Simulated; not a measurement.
# What HF and r²SCAN cost for CHSi2Sn

CHSi2Sn (SMILES [Sn]=[C]1[Si]=[SiH]1) has 5 atoms, and is taken here as neutral and with spin multiplicity 2. A run at the r²SCAN-D4/def2-SVP level (81 basis functions) took 3.9 s, on 1 thread of an Intel Xeon 6975P-C (Granite Rapids). Every run below took under ten seconds.

Neighbour distances: Sn–C 2.02 Å, Si–Si 2.22 Å, Si–C 1.89 to 1.92 Å, Si–H 1.48 Å. Single points, run with an electronic-structure code. Settings: unrestricted. Hardware for each run: 1 thread of an Intel Xeon 6975P-C (Granite Rapids).

| Method | Basis | Energy (hartree) | Wall time | Notes |
| --- | --- | --- | --- | --- |
| r²SCAN-D4 | def2-SVP (81 functions) | −831.67218 | 3.9 s | no search from other starts; core potential |
| HF | STO-3G (51 functions) | −6572.28296 | 7.8 s |  |

No cost ratio is given, since the runs differ in settings. ⟨S²⟩ of the unrestricted determinant reaches 1.07, against 0.75 for a pure spin state.

The r²SCAN-D4/def2-SVP run was launched with `dft run input.yaml --threads 1 --pin off --max-ram 2610MiB --events-out events.jsonl --progress --plain --runs-dir runs`.

Each time is the wall time of a single run on a host shared with other jobs, which makes it rough. The program was a development build of December 2026, and later builds may differ in speed. Unless noted, its times include a search for a lower state from other starts. The results hold for the settings shown, and need not be converged.
